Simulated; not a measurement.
The cost of calculations on CH5AlOSi

CH5AlOSi has 9 atoms, and is taken here as neutral and with spin multiplicity 1. A run at the CCSD(T)/def2-TZVPP level (216 basis functions) took 58 s, on 2 threads of an Arm Neoverse V2. Every run below took under a minute.

Neighbour distances include: Al–Si 2.50 Å, Si–O 1.67 Å, Al–O 1.73 Å, Si–C 1.88 Å. Single points, computed with an electronic-structure code. Each run used 2 threads of an Arm Neoverse V2.

Method     Basis                       Energy (hartree)  Correlation energy (hartree)  HOMO–LUMO gap (eV)  Dipole (D)  Wall time  Notes
BLYP-D4    def2-TZVPP (216 functions)  −648.38311        –                             4.64                –           2.6 s
SVWN5      def2-TZVPP (216 functions)  −645.27915        –                             –                   –           1.4 s
B97M-V     def2-TZVPP (216 functions)  −648.25691        –                             5.14                –           11 s
r²SCAN-D4  def2-TZVPP (216 functions)  −648.29398        –                             5.27                1.85        5.5 s      also forces
HSE06-D4   def2-TZVPP (216 functions)  −648.02321        –                             5.86                –           3.2 s
PBE0-D4    def2-TZVPP (216 functions)  −648.04220        –                             6.62                –           3.0 s
ωB97X-V    def2-TZVPP (216 functions)  −648.28415        –                             10.82               –           9.0 s
PBE-QIDH   def2-TZVPP (216 functions)  −647.85096        –                             –                   –           5.5 s      12 frozen orbitals
MP2        def2-QZVPP (404 functions)  −647.31580        −0.65039                      –                   –           18 s       12 frozen orbitals
RPA@PBE    def2-TZVPP (216 functions)  −647.61301        −1.02315                      –                   –           5.5 s      12 frozen orbitals
CCSD(T)    def2-TZVPP (216 functions)  −647.30682        −0.66351                      –                   –           58 s       12 frozen orbitals

With matching settings and hardware, PBE-QIDH/def2-TZVPP took about 2.1 times as long as BLYP-D4/def2-TZVPP, RPA@PBE/def2-TZVPP about 2.1 times and CCSD(T)/def2-TZVPP about 22 times. No ratio to BLYP-D4/def2-TZVPP is drawn for r²SCAN-D4/def2-TZVPP or MP2/def2-QZVPP, since the runs differ in settings.

The CCSD(T)/def2-TZVPP run was launched with:
    dft run in.yaml --threads 2 --pin off --events-out ev --progress --plain --max-ram 4352MiB

Times are wall-clock times, each measured once on a host shared with other jobs, which makes it rough. The times of the program are those of a development build of December 2026. Unless noted, its times include a search for a lower state from other starts. Results belong to these settings; their convergence is not shown here.
